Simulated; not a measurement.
# What PBE and G₀W₀@PBEsol cost for Cd2TeSe

The system is a crystal of composition Cd2TeSe. A run at the G₀W₀@PBEsol level (4 atoms, 4×4×4 k mesh) took 90 s, on one NVIDIA H100 GPU and 2 threads of an AMD EPYC 7R13 (Zen 3).

Cell: 4 atoms, space group P-4m2, edges of 4.500, 4.500 and 6.326 Å, angles of 90°, 32.03 Å³ per atom. Single points, computed with an electronic-structure code. Settings: a 4×4×4 k mesh; no spin polarisation.

| Method | Basis | Gap (eV) | Pressure (GPa) | Largest force (eV/Å) | Wall time | Hardware | Notes |
| --- | --- | --- | --- | --- | --- | --- | --- |
| PBE | PAW, 420 eV | 0.45 | 1.2 | 0.014 | 4.0 s | 1 thread, Intel Xeon 6975P-C (Granite Rapids) | also forces and stress |
| r²SCAN | PAW, 500 eV | 0.92 | −0.1 | 0.005 | 9.9 s | 2 threads, Arm Neoverse V2 | also forces and stress |
| HSE06 | PAW, 420 eV | 1.31 | 0.1 | 0.015 | 78 s | 1 × NVIDIA H100 + 2 threads, AMD EPYC 7R13 (Zen 3) | also forces, stress and bands on a path |
| PBE0 | PAW, 420 eV | 1.92 | 0.0 | 0.016 | 71 s | 1 × NVIDIA H100 + 2 threads, AMD EPYC 7R13 (Zen 3) | also forces, stress and bands on a path |
| G₀W₀@PBEsol | PAW, 420 eV | 0.93 | – | – | 90 s | 1 × NVIDIA H100 + 2 threads, AMD EPYC 7R13 (Zen 3) | 949 empty bands; screening to 220 eV; contour deformation |

No ratio to PBE is drawn for the higher levels, since the runs differ in hardware and settings. From PBE to HSE06 the gap goes from 0.45 to 1.31 eV. The 0.93 eV of G₀W₀@PBEsol is a quasiparticle gap; its starting point has 0.33 eV.

The starting cell is the same as above. Relaxations of cell and atoms, computed with an electronic-structure code. Settings: no spin polarisation.

| Method | Basis | k mesh | Relaxed volume (Å³/atom) | Gap (eV) | Wall time | Hardware |
| --- | --- | --- | --- | --- | --- | --- |
| PBE | PAW, 420 eV | 8×8×6 | 32.92 | 0.40 | 58 s | 1 thread, Intel Xeon 6975P-C (Granite Rapids) |
| r²SCAN | PAW, 500 eV | 6×6×4 | 31.95 | 0.92 | 60 s | 2 threads, Arm Neoverse V2 |

No ratio is drawn from the two times, since the runs differ in hardware and settings.

The r²SCAN (relaxation) run was launched with `dft run input.yaml --threads 2 --pin off --max-ram 5120MiB --backend cpu --events-out ev --progress --plain --runs-dir out`.

Each time is the wall time of a single run on a shared host, where other jobs can slow it. Other jobs may have used the GPU too. The times of the program are those of a development build of December 2026. Gaps are read on the k mesh, which can miss the band edges. The results hold for the settings shown, and need not be converged.
